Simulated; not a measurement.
# Cr3As2: results and run times by method

The system is a crystal of composition Cr3As2. A run at the r²SCAN level (5 atoms, 12×12×6 k mesh) finished in 5.9 min, on 1 thread of an Arm Neoverse V1. Every run below took under ten minutes.

Cell: 5 atoms, space group P-6m2, edges of 4.079, 4.079 and 4.980 Å, angles of 90°, 90° and 120°, 14.35 Å³ per atom. Single points with forces, stress and populations, run with an electronic-structure code. Settings: a 12×12×6 k mesh; spin-polarised. Each run used 1 thread of an Arm Neoverse V1.

| Method | Basis | Gap (eV) | Pressure (GPa) | Largest force (eV/Å) | Wall time | Notes |
| --- | --- | --- | --- | --- | --- | --- |
| PBE | PAW, 420 eV | none | 0.0 | 0.001 | 4.2 min | started from an earlier run; also bands on a path, DOS and Bader charges |
| r²SCAN | PAW, 500 eV | none | 3.9 | 0.204 | 5.9 min |  |

No cost ratio is given, since the runs differ in settings.

The r²SCAN run was launched with `dft run input.yaml --threads 1 --pin off --max-ram 2560MiB --backend cpu --events-out ev --progress --plain --runs-dir out`.

Each time is the wall time of a single run on a host shared with other jobs, which makes it rough. The times of the program are those of a development build of December 2026. With spin, its times can include a search for a lower state. Some runs may not have reached the lowest state. The results hold for the settings shown, and need not be converged.
